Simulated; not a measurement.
# The cost of calculations on CH4BeGeSi

CH4BeGeSi has 8 atoms, and is taken here as neutral and with spin multiplicity 1. A run at the r²SCAN-D4/def2-SVP level (93 basis functions) needed 1.6 s, on 2 threads of an Arm Neoverse V2.

Neighbour distances include: Ge–Si 2.88 Å, Ge–C 1.95 Å, Be–Ge 2.52 Å, Si–C 1.78 Å. Single points, run with an electronic-structure code. Hardware for each run: 2 threads of an Arm Neoverse V2.

| Method | Basis | Energy (hartree) | Wall time | Notes |
| --- | --- | --- | --- | --- |
| r²SCAN-D4 | def2-SVP (93 functions) | −2421.16666 | 1.6 s | no search from other starts |
| HF | STO-3G (41 functions) | −2391.38601 | 0.16 s |  |

No cost ratio is given, since the runs differ in settings.

The r²SCAN-D4/def2-SVP run was launched with `dft run input.yaml --threads 2 --pin off --max-ram 4350MiB --events-out events.jsonl --progress --plain --runs-dir runs`.

Each time is the wall time of a single run on a shared host, where other jobs can slow it. The times of the program are those of a development build of December 2026. Unless noted, its times include a search for a lower state from other starts. The results hold for the settings shown, and need not be converged.
